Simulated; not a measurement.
Rb3BrCl2 at 2 levels of theory: results, times and hardware

The system is a crystal of composition Rb3BrCl2. A run at the r²SCAN level (6 atoms, 6×6×6 k mesh) finished in 18 s, on 1 thread of an Intel Xeon 6975P-C (Granite Rapids). Every run below took under a minute.

Starting cell: 6 atoms, space group Immm, edges of 8.214 Å, angles of 146.4°, 131.8° and 60°, 37.72 Å³ per atom. Relaxation of cell and atoms, computed with an electronic-structure code. Settings: plane waves to 420 eV with PAW; a 6×6×6 k mesh; no spin polarisation. PBE took 33 s on 1 thread of an Intel Xeon 6975P-C (Granite Rapids). Result: relaxed volume 39.40 Å³/atom, gap 4.46 eV.

Another cell: 6 atoms, space group Immm, edges of 8.335 Å, angles of 146.5°, 131.7° and 60°, 39.40 Å³ per atom. Single point with forces and stress, computed with an electronic-structure code. Settings: plane waves to 500 eV with PAW; a 6×6×6 k mesh; no spin polarisation. r²SCAN took 18 s on 1 thread of an Intel Xeon 6975P-C (Granite Rapids). Result: gap 5.05 eV, pressure −0.5 GPa.

The r²SCAN run was launched with:
    dft run input.yaml --threads 1 --pin off --max-ram 2560MiB --backend cpu --events-out ev --progress --plain --runs-dir out

Each time is the wall time of a single run on a host shared with other jobs, which makes it rough. The times of the program are those of a development build of December 2026. Gaps are read on the k mesh, which can miss the band edges. Results belong to these settings; their convergence is not shown here.
